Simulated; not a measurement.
# The cost of calculations on AsP2

AsP2 has 3 atoms, and is taken here as neutral and with spin multiplicity 4, which need not be its ground state. A run at the CCSD(T)/def2-TZVPP level (132 basis functions) needed 37 s, on 4 threads of an Arm Neoverse V1, building on an earlier run. Every run below took under a minute.

Neighbour distances: As–P 2.28 to 2.46 Å, P–P 2.10 Å. Single points, computed with an electronic-structure code. Settings: unrestricted; started from an earlier run. Each one ran with 4 threads of an Arm Neoverse V1.

| Method | Basis | Energy (hartree) | Correlation energy (hartree) | Wall time | Notes |
| --- | --- | --- | --- | --- | --- |
| BLYP-D4 | def2-TZVP (122 functions) | −2918.59405 | – | 1.4 s | no search from other starts |
| PBE-D4 | def2-TZVP (122 functions) | −2917.89248 | – | 1.4 s | no search from other starts |
| r²SCAN-D4 | def2-TZVP (122 functions) | −2918.47034 | – | 4.5 s | no search from other starts |
| HF | def2-TZVP (122 functions) | −2915.64285 | – | 4.2 s | no search from other starts |
| HSE06-D4 | def2-TZVP (122 functions) | −2917.99314 | – | 3.6 s | no search from other starts |
| PBE0-D4 | def2-TZVP (122 functions) | −2918.00445 | – | 6.0 s |  |
| r²SCAN0-D4 | def2-TZVP (122 functions) | −2918.44555 | – | 8.5 s | no search from other starts |
| B2PLYP | def2-TZVP (122 functions) | −2917.90666 | – | 4.1 s | 19 frozen orbitals; no search from other starts |
| MP2 | def2-TZVP (122 functions) | −2916.13041 | −0.48756 | 6.0 s | 19 frozen orbitals; no search from other starts |
| RPA@PBE | def2-TZVP (122 functions) | −2916.39496 | −0.80114 | 2.3 s | 19 frozen orbitals; no search from other starts |
| CCSD(T) | def2-TZVPP (132 functions) | −2916.18854 | −0.54556 | 37 s | 19 frozen orbitals; no search from other starts |

No ratio to PBE-D4/def2-TZVP is drawn for the higher levels, because of different settings or a start from an earlier run.

The CCSD(T)/def2-TZVPP run was launched with `dft run in.yaml --threads 4 --pin off --events-out ev --progress --plain --max-ram 3916MiB`.

Times are wall-clock times, each measured once on a host shared with other jobs, which makes it rough. The program was a development build of December 2026, and later builds may differ in speed. Unless noted, its times include a search for a lower state from other starts. Results belong to these settings; their convergence is not shown here.
